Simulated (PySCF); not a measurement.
# The cost of calculations on C6H10N2Si

C6H10N2Si (SMILES [SiH3]c1ccnn1C1CC1) has 19 atoms, and is taken here as neutral and with spin multiplicity 1. An NMR calculation at the PBE0/pcSseg-1 level (210 basis functions) needed 38 s in PySCF, on 1 thread of an Arm Neoverse V1. Every run below took under a minute.

Neighbour distances include: Si–C 1.87 Å, N–N 1.32 Å, C–N 1.33 to 1.43 Å, C–C 1.39 to 1.50 Å. NMR calculations, run with PySCF 2.14.0 (with in-house routines). Settings: pcSseg-1 (210 functions); density fitting. Each run used 1 thread of an Arm Neoverse V1.

| Method | Mean C shielding (ppm) | Mean H shielding (ppm) | HOMO–LUMO gap (eV) | Wall time | Notes |
| --- | --- | --- | --- | --- | --- |
| B97-2 | 110.1 | 27.85 | 6.45 | 37 s |  |
| PBE0 | 109.0 | 27.58 | 6.73 | 38 s | continuum solvent, water |

No cost ratio is given, since the runs differ in settings.

Times are wall-clock times, each measured once on a host shared with other jobs, which makes it rough. The results hold for the settings shown, and need not be converged.
